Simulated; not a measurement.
# Si47C48N at 5 levels of theory: results, times and hardware

The system is a supercell of composition Si47C48N with a charge of +1 per cell. A run at the HSE06 level (96 atoms, 1×1×1 shifted k mesh) took 1.7 min, on one NVIDIA H100 GPU and 1 thread of an AMD EPYC 7R13 (Zen 3). Every run below took under five minutes.

Cell: 96 atoms, edges of 9.234, 10.663 and 10.076 Å, angles of 90°, 10.33 Å³ per atom. Single points with forces, populations and analysis of states, computed with an electronic-structure code. Settings: a 1×1×1 shifted k mesh; no spin polarisation; symmetry off.

| Method | Basis | Gap (eV) | Largest force (eV/Å) | Wall time | Hardware |
| --- | --- | --- | --- | --- | --- |
| LDA | PAW, 420 eV | 2.07 | 0.055 | 4.0 s | 1 × NVIDIA H100 + 5 threads, AMD EPYC 7R13 (Zen 3) |
| PBE | PAW, 420 eV | 2.10 | 0.193 | 4.3 s | 1 × NVIDIA H100 + 5 threads, AMD EPYC 7R13 (Zen 3) |
| r²SCAN | PAW, 500 eV | 2.39 | 0.452 | 28 s | 1 × NVIDIA H100 + 1 thread, AMD EPYC 7R13 (Zen 3) |
| HSE06 | PAW, 420 eV | 3.13 | 0.104 | 1.7 min | 1 × NVIDIA H100 + 1 thread, AMD EPYC 7R13 (Zen 3) |
| PBE0 | PAW, 420 eV | 3.88 | 0.109 | 33 s | 1 × NVIDIA H100 + 5 threads, AMD EPYC 7R13 (Zen 3) |

No ratio to PBE is drawn for r²SCAN, HSE06 or PBE0, because of different hardware or settings or a GPU on a shared host. From PBE to HSE06 the gap goes from 2.10 to 3.13 eV.

The HSE06 run was launched with `dft run in.yaml --threads 1 --pin off --max-ram 30400MiB --runs-dir r --events-out ev --progress --plain --backend cuda --devices 0, --max-vram 18GiB`.

Times are wall-clock times, each measured once on a shared host, where other jobs can slow it. Other jobs may have used the GPU too. The times of the program are those of a development build of December 2026. Gaps lie between the cell's highest filled and lowest empty level on the k mesh. Results belong to these settings; their convergence is not shown here.
